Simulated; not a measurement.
# How long does PBE0 take for Ge5Se?

Ge5Se has 6 atoms, and is taken here with a charge of −1 and with spin multiplicity 2. A run at the PBE0-D4/def2-SVP level (192 basis functions) took 17 s, on 4 threads of an Arm Neoverse V2, building on an earlier run. Every run below took under five minutes.

Neighbour distances: Ge–Se 2.45 to 2.65 Å, Ge–Ge 2.41 to 2.78 Å. Single points, run with an electronic-structure code. Settings: def2-SVP (192 functions); unrestricted; no search from other starts; started from an earlier run. Each one ran with 4 threads of an Arm Neoverse V2.
- PBE-D4: 6.5 s; energy −12783.29892 hartree
- PBE0-D4: 17 s; energy −12783.61402 hartree

No cost ratio is given, because of a start from an earlier run.

Neighbour distances at the start: Ge–Se 2.43 to 2.64 Å, Ge–Ge 2.34 to 2.93 Å. Geometry optimisation, run with an electronic-structure code. Settings: def2-SVPD (231 functions); unrestricted; no search from other starts. r²SCAN-D4 took 2.7 min on 4 threads of an Arm Neoverse V2. Result: energy −12785.17600 hartree.

The PBE0-D4/def2-SVP run was launched with `dft run in.yaml --threads 4 --pin off --events-out ev --progress --plain --max-ram 4787MiB`.

Times are wall-clock times, each measured once on a host shared with other jobs, which makes it rough. The program was a development build of December 2026, and later builds may differ in speed. Results belong to these settings; their convergence is not shown here.
